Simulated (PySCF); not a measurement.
# What PBE and PBE0 cost for C6H8Se

C6H8Se (SMILES C#CC1CC[Se]C1) has 15 atoms, and is taken here as neutral and with spin multiplicity 1. An NMR calculation at the PBE0/pcSseg-1 level (183 basis functions) took 44 s in PySCF, on 1 thread of an Arm Neoverse N1. Every run below took under a minute.

Neighbour distances: C–Se 1.98 Å, C–C 1.20 to 1.53 Å, C–H 1.05 to 1.10 Å. NMR calculations, computed with PySCF 2.14.0 (with in-house routines). Settings: pcSseg-1 (183 functions); density fitting. Each one ran with 1 thread of an Arm Neoverse N1.

| Method | Mean C shielding (ppm) | Mean H shielding (ppm) | HOMO–LUMO gap (eV) | Wall time |
| --- | --- | --- | --- | --- |
| PBE | 128.1 | 28.86 | 4.06 | 43 s |
| PBE0 | 133.3 | 29.04 | 6.20 | 44 s |

No ratio is drawn from the two times, since the runs differ in settings.

Times are wall-clock times, each measured once on a host shared with other jobs, which makes it rough. Results belong to these settings; their convergence is not shown here.
